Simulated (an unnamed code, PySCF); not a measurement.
# C3H4Cl2OSi at 8 levels of theory: results, times and hardware

C3H4Cl2OSi (SMILES CC(=C=O)[SiH](Cl)Cl) has 11 atoms, and is taken here as neutral and with spin multiplicity 1.

Neighbour distances include: Si–Cl 2.06 Å, Si–C 1.84 Å, C–O 1.16 Å, C–C 1.32 to 1.51 Å. NMR calculations, run with PySCF 2.14.0 (with in-house routines). Settings: density fitting. Each run used 1 thread of an Arm Neoverse V1.

| Method | Basis | Mean C shielding (ppm) | Mean H shielding (ppm) | HOMO–LUMO gap (eV) | Wall time | Notes |
| --- | --- | --- | --- | --- | --- | --- |
| KT2 | pcSseg-1 (160 functions) | 118.2 | 28.37 | 3.58 | 25 s |  |
| KT3 | pcSseg-1 (160 functions) | 117.8 | 28.57 | 3.64 | 25 s |  |
| B3LYP | pcSseg-1 (160 functions) | 110.2 | 28.66 | 5.33 | 18 s |  |
| LC-ωPBE | pcSseg-1 (160 functions) | 118.9 | 28.73 | 10.76 | 32 s |  |
| PBE0 | cc-pVDZ (130 functions) | 131.6 | 28.69 | 5.79 | 17 s | also field gradients |

With matching settings and hardware, B3LYP/pcSseg-1 took about 0.71 times as long as KT2/pcSseg-1. A ratio under one can come from fewer iterations or a quieter host. No ratio to KT2/pcSseg-1 is drawn for PBE0/cc-pVDZ, since the runs differ in settings.

Neighbour distances include: Si–Cl 2.06 Å, Si–C 1.84 Å, C–O 1.16 Å, C–C 1.32 to 1.51 Å. Single points, run with the unnamed code. Hardware for each run: 2 threads of an Intel Xeon at 2.7 GHz.

| Method | Basis | Energy (hartree) | Correlation energy (hartree) | Notes |
| --- | --- | --- | --- | --- |
| MP2 | def2-TZVPP (306 functions) | −1400.13516 | −1.19693 | 19 frozen orbitals |
| CCSD(T) | def2-SVP (130 functions) | −1399.30910 | −1.01451 | 19 frozen orbitals |

Another geometry was used too. Neighbour distances include: Si–Cl 2.02 Å, Si–C 1.88 Å, C–O 1.16 Å, C–C 1.29 to 1.51 Å. Single point, run with the unnamed code. Settings: def2-SVP (130 functions); no search from other starts. r²SCAN-D4 result: energy −1401.22357 hartree.

The CCSD(T)/def2-SVP run was launched with `dft run input.yaml --threads 2 --pin off --max-ram 4350MiB --events-out events.jsonl --progress --plain --runs-dir runs`.

Times are wall-clock times, each measured once on a host shared with other jobs, which makes it rough. Results belong to these settings; their convergence is not shown here.
